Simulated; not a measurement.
# Hg2S3 at 4 levels of theory: results, times and hardware

Hg2S3 has 5 atoms, and is taken here with a charge of +1 and with spin multiplicity 2. A run at the CCSD(T)/def2-SVP level (118 basis functions) took 1.9 min, on 4 threads of an Arm Neoverse V1, building on an earlier run. Every run below took under five minutes.

Neighbour distances: Hg–Hg 2.97 Å, Hg–S 2.46 to 2.50 Å, S–S 2.07 Å. Single points, computed with an electronic-structure code. Settings: unrestricted; no search from other starts; core potential. Each run used 4 threads of an Arm Neoverse V1.
- PBE-D4 (def2-TZVP, 197 functions; started from an earlier run): 7.0 s; energy −1500.93243 hartree
- r²SCAN-D4 (def2-TZVP, 197 functions; started from an earlier run): 17 s; energy −1501.40655 hartree
- PBE0-D4 (def2-TZVP, 197 functions): 12 s; energy −1500.93054 hartree
- CCSD(T) (def2-SVP, 118 functions; 15 frozen orbitals; started from an earlier run): 1.9 min; energy −1498.10520 hartree, correlation energy −1.12498 hartree

No ratio to PBE-D4/def2-TZVP is drawn for r²SCAN-D4/def2-TZVP, PBE0-D4/def2-TZVP or CCSD(T)/def2-SVP, because of different settings or a start from an earlier run.

The CCSD(T)/def2-SVP run was launched with `dft run in.yaml --threads 4 --pin off --events-out ev --progress --plain --max-ram 4787MiB`.

Each time is the wall time of a single run on a shared host, where other jobs can slow it. The program was a development build of December 2026, and later builds may differ in speed. The results hold for the settings shown, and need not be converged.
